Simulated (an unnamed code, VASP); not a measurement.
# What PBE and PBE0 cost for ZrGa14As16

The system is a supercell of composition ZrGa14As16 with a charge of −2 per cell. A run at the PBE0 level (31 atoms, 1×1×1 k mesh) needed 7.3 min in VASP, with 1 MPI rank on an AMD EPYC (Zen 4).

Cell: 31 atoms, edges of 9.812 Å, angles of 109.5°, 23.46 Å³ per atom. Single points with forces and stress, computed with VASP 6.6.1. Settings: plane waves to 400 eV with PAW (As, Ga_d, Zr_sv); a 1×1×1 k mesh; no spin polarisation.

| Method | Largest force (eV/Å) | Wall time | Hardware | Notes |
| --- | --- | --- | --- | --- |
| PBE | 0.022 | 2.9 min | 1 MPI rank, Intel Xeon Platinum 8481C (Sapphire Rapids) |  |
| PBE0 | 0.311 | 7.3 min | 1 MPI rank, AMD EPYC (Zen 4) | PRECFOCK = Fast |

No cost ratio is given, since the runs differ in hardware. The time of PBE0 includes a first step with PBE, which took 1.7 min.

Cell: 31 atoms, edges of 9.812 Å, angles of 109.5°, 23.46 Å³ per atom. Its atoms' positions may differ from those above. Single points with forces, computed with the unnamed code. Settings: no spin polarisation. Each run used 8 threads of an Arm Neoverse V1.

| Method | Basis | k mesh | Gap (eV) | Largest force (eV/Å) |
| --- | --- | --- | --- | --- |
| PBE | PAW (an earlier set), 420 eV | 2×2×2 shifted | 1.08 | 0.161 |
| r²SCAN | PAW (an earlier set), 500 eV | 1×1×1 shifted | 1.35 | 0.382 |

Each step of the PBE0 run was launched with `mpirun -np 1 vasp_gam > vasp.out`.

Times are wall-clock times, each measured once on a shared host, where other jobs can slow it. The unnamed code was a development build of December 2026. Gaps lie between the cell's highest filled and lowest empty level on the k mesh. The 1×1×1 mesh is coarse, and a denser one would cost more. The results hold for the settings shown, and need not be converged.
